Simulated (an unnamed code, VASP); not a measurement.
# Timings for YAl15N15: PBE, HSE06 and more

The system is a supercell of composition YAl15N15. A run at the HSE06 level (31 atoms, 1×1×1 shifted k mesh) needed 11 s in the unnamed code, on 8 threads of an Intel Xeon 6975P-C (Granite Rapids).

Cell: 31 atoms, edges of 6.260, 6.260 and 10.035 Å, angles of 90°, 90° and 120°, 10.98 Å³ per atom. Single points with forces, run with the unnamed code. Settings: spin-polarised; total moment held. Each run used 8 threads of an Intel Xeon 6975P-C (Granite Rapids).

| Method | Basis | k mesh | Gap (eV) | Largest force (eV/Å) | Net moment (μB) | Wall time |
| --- | --- | --- | --- | --- | --- | --- |
| LDA | PAW (an earlier set), 420 eV | 1×1×1 shifted | 0.57 | 0.235 | 1.00 | 1.6 s |
| PBE | PAW (an earlier set), 420 eV | 2×2×2 shifted | none | 0.945 | 1.00 | 3.8 s |
| r²SCAN | PAW (an earlier set), 500 eV | 1×1×1 shifted | 1.29 | 0.200 | 1.00 | 3.6 s |
| HSE06 | PAW (an earlier set), 420 eV | 1×1×1 shifted | 1.84 | 0.294 | 1.00 | 11 s |

No ratio to PBE is drawn for r²SCAN or HSE06, since the runs differ in settings. The gap is 1.27 eV wider with HSE06 than with LDA. At one k point in this cell, the results of HSE06 may be off.

Cell: 31 atoms, edges of 6.260, 6.260 and 10.035 Å, angles of 90°, 90° and 120°, 10.98 Å³ per atom. Its atoms' positions may differ from those above. Single points with forces, stress, populations and fields on a grid, computed with VASP 6.6.1. Settings: plane waves to 520 eV with PAW (Al, N, Y_sv); a 1×1×1 k mesh; spin-polarised; total moment held.

| Method | Pressure (GPa) | Largest force (eV/Å) | Net moment (μB) | Hardware | Notes |
| --- | --- | --- | --- | --- | --- |
| PBE | 6.1 | 0.011 | 1.00 | 1 MPI rank, Intel Xeon Platinum 8481C (Sapphire Rapids) |  |
| PBE0 | 1.2 | 0.217 | 1.00 | 1 MPI rank, AMD EPYC (Zen 5) | PRECFOCK = Fast |
| PBE0 | 1.2 | 0.217 | 1.00 | 1 × NVIDIA H100 + 1 MPI rank, AMD EPYC 7R13 (Zen 3) | PRECFOCK = Fast |

The HSE06 run was launched with `dft run input.yaml --threads 8 --pin off --max-ram 18841MiB --backend cpu --events-out ev --progress --plain --runs-dir out`.

Each time is the wall time of a single run on a shared host, where other jobs can slow it. The times of the unnamed code are those of a development build of December 2026. With spin, its times can include a search for a lower state. Gaps lie between the cell's highest filled and lowest empty level on the k mesh. The 1×1×1 and 2×2×2 meshes are coarse, and a denser one would cost more. The results hold for the settings shown, and need not be converged.
